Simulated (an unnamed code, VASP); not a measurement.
# BrF3 at 2 levels of theory: results, times and hardware

The system is a crystal of composition BrF3. A relaxation of cell and atoms at the r²SCAN+rVV10 level (4 atoms, 8×8×8 k mesh) needed 7.9 s in the unnamed code, on 2 threads of an Arm Neoverse V2.

Starting cell: 4 atoms, space group Fm-3m, edges of 3.953 Å, angles of 60°, 10.92 Å³ per atom. Relaxation of cell and atoms, run with the unnamed code. Settings: plane waves to 500 eV with PAW; an 8×8×8 k mesh; no spin polarisation. r²SCAN+rVV10 took 7.9 s on 2 threads of an Arm Neoverse V2. Result: relaxed volume 11.00 Å³/atom, no gap.

The cell is the same as at the start above. Single point, computed with VASP 6.6.1. Settings: plane waves to 600 eV with PAW (Br, F); a 6×6×6 k mesh; no spin polarisation; PBEsol with 1 MPI rank on an Intel Xeon Platinum 8559C (Emerald Rapids). Result: no gap, pressure −0.4 GPa.

The r²SCAN+rVV10 run was launched with `dft run input.yaml --threads 2 --pin off --max-ram 2211MiB --backend cpu --events-out ev --progress --plain --runs-dir out`.

Times are wall-clock times, each measured once on a shared host, where other jobs can slow it. The unnamed code was a development build of December 2026, and later builds may differ in speed. The results hold for the settings shown, and need not be converged.
